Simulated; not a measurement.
# Hf30Bi2O64: results and run times by method

The system is a supercell of composition Hf30Bi2O64. A run at the HSE06 level (96 atoms, 1×1×1 shifted k mesh) needed 50 s, on one NVIDIA GB200 GPU and 8 threads of an Arm Neoverse V2. Every run below took under a minute.

Cell: 96 atoms, edges of 10.457, 10.035 and 10.083 Å, angles of 90°, 11.02 Å³ per atom. Single point with forces, populations and analysis of states, computed with an electronic-structure code. Settings: plane waves to 420 eV with PAW; a 1×1×1 shifted k mesh; no spin polarisation; symmetry off. HSE06 took 50 s on one NVIDIA GB200 GPU and 8 threads of an Arm Neoverse V2. Result: gap 1.78 eV, largest force 0.690 eV/Å.

The forces show that the atoms are well away from equilibrium.

Starting cell: 96 atoms, edges of 10.457, 10.035 and 10.083 Å, angles of 90°, 11.02 Å³ per atom. Its atoms' positions may differ from those above. Relaxation of the atoms, run with an electronic-structure code. Further output: populations. Settings: plane waves to 420 eV with PAW; a 1×1×1 shifted k mesh; no spin polarisation; symmetry off. PBEsol took 12 s on one NVIDIA GB200 GPU and 8 threads of an Arm Neoverse V2. Result: gap 0.70 eV.

The HSE06 run was launched with `dft run in.yaml --threads 8 --pin off --max-ram 118750MiB --runs-dir r --events-out ev --progress --plain --backend cuda --devices 0, --max-vram 170GiB`.

Times are wall-clock times, each measured once on a host shared with other jobs, which makes it rough. Other jobs may have used the GPU too. The program was a development build of December 2026, and later builds may differ in speed. Gaps lie between the cell's highest filled and lowest empty level on the k mesh. The results hold for the settings shown, and need not be converged.
